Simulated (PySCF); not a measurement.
What ωB97X-D and PBE0 cost for C5H11P

C5H11P has 17 atoms, and is taken here as neutral and with spin multiplicity 1. An NMR calculation at the PBE0/pcSseg-1 level (164 basis functions) finished in 19 s in PySCF, on 1 thread of an AMD EPYC 7R43 (Zen 3). Every run below took under a minute.

Neighbour distances: C–P 1.83 to 1.90 Å, C–C 1.47 to 1.60 Å, C–H 1.01 to 1.31 Å. No bond of normal length joins C5H10P and H, which come within 1.36 Å. TDDFT calculation with polarisability, run with PySCF 2.14.0 (with in-house routines). Settings: def2-SVPD (212 functions); density fitting. ωB97X-D (5 singlets and 2 triplets) took 25 s on 1 thread of an AMD EPYC 7R43 (Zen 3). Result: lowest singlet excitation 5.91 eV, HOMO–LUMO gap 10.52 eV.

The geometry is the same as above. NMR calculation with field gradients, run with PySCF 2.14.0 (with in-house routines). Settings: pcSseg-1 (164 functions); density fitting. PBE0 took 19 s on 1 thread of an AMD EPYC 7R43 (Zen 3). Result: mean C shielding 143.2 ppm, mean H shielding 28.14 ppm, HOMO–LUMO gap 7.12 eV.

Times are wall-clock times, each measured once on a host shared with other jobs, which makes it rough. The results hold for the settings shown, and need not be converged.
